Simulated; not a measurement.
# C2H6GeSi: results and run times by method

C2H6GeSi (SMILES C#C[SiH2][GeH3]) has 10 atoms, and is taken here as neutral and with spin multiplicity 1. A run at the CCSD(T)/def2-TZVPP level (236 basis functions) took 3.1 min, on 4 threads of an Arm Neoverse N1. Every run below took under five minutes.

Neighbour distances include: Ge–Si 2.38 Å, Si–C 1.82 Å, C–C 1.21 Å, Ge–H 1.54 Å. Single points, computed with an electronic-structure code. Each run used 4 threads of an Arm Neoverse N1.

| Method | Basis | Energy (hartree) | Correlation energy (hartree) | HOMO–LUMO gap (eV) | Dipole (D) | Wall time | Notes |
| --- | --- | --- | --- | --- | --- | --- | --- |
| PBE-D4 | def2-TZVPP (236 functions) | −2445.71384 | – | 5.49 | 0.39 | 3.6 s | also forces |
| r²SCAN-D4 | def2-TZVPP (236 functions) | −2446.20254 | – | 5.96 | 0.45 | 7.0 s | also forces |
| PBE0-D4 | def2-TZVPP (236 functions) | −2445.80584 | – | 7.50 | – | 4.7 s |  |
| ωB97M-V | def2-TZVPP (236 functions) | −2446.10307 | – | 11.45 | 0.47 | 18 s | also forces |
| ωB97X-V | def2-TZVPP (236 functions) | −2446.02681 | – | 11.83 | – | 12 s |  |
| B2PLYP | def2-TZVPP (236 functions) | −2445.72612 | – | – | – | 8.5 s | 16 frozen orbitals |
| MP2 | def2-QZVPP (453 functions) | −2444.54485 | −0.98026 | – | – | 34 s | 16 frozen orbitals |
| CCSD(T) | def2-TZVPP (236 functions) | −2444.26921 | −0.75885 | – | – | 3.1 min | 16 frozen orbitals |

On like hardware and at like settings, r²SCAN-D4/def2-TZVPP took about 1.9 times as long as PBE-D4/def2-TZVPP, and ωB97M-V/def2-TZVPP about 4.9 times. No ratio to PBE-D4/def2-TZVPP is drawn for the other higher levels, since the runs differ in settings.

The CCSD(T)/def2-TZVPP run was launched with `dft run in.yaml --threads 4 --pin off --events-out ev --progress --plain --max-ram 10444MiB`.

Times are wall-clock times, each measured once on a host shared with other jobs, which makes it rough. The program was a development build of December 2026, and later builds may differ in speed. Unless noted, its times include a search for a lower state from other starts. The results hold for the settings shown, and need not be converged.
